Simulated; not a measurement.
The cost of calculations on C4H4Li

C4H4Li (SMILES [CH][C]1[LiH][C]1[CH2]) has 9 atoms, and is taken here as neutral and with spin multiplicity 2. A run at the r²SCAN-D4/def2-SVP level (85 basis functions) took 2.5 s, on 2 threads of an Intel Xeon at 2.7 GHz.

Neighbour distances: C–C 1.23 to 1.31 Å, Li–C 2.23 to 2.29 Å, C–H 1.05 to 1.09 Å, Li–H 1.38 Å. Single points, computed with an electronic-structure code. Settings: unrestricted. Each run used 2 threads of an Intel Xeon at 2.7 GHz.

Method     Basis                    Energy (hartree)  Wall time  Notes
r²SCAN-D4  def2-SVP (85 functions)  −161.92601        2.5 s      no search from other starts
HF         STO-3G (29 functions)    −159.07714        0.37 s

No cost ratio is given, since the runs differ in settings. ⟨S²⟩ of the unrestricted determinant reaches 1.62, against 0.75 for a pure spin state.

The r²SCAN-D4/def2-SVP run was launched with:
    dft run input.yaml --threads 2 --pin off --max-ram 4350MiB --events-out events.jsonl --progress --plain --runs-dir runs

Times are wall-clock times, each measured once on a host shared with other jobs, which makes it rough. The program was a development build of December 2026, and later builds may differ in speed. Unless noted, its times include a search for a lower state from other starts. Results belong to these settings; their convergence is not shown here.
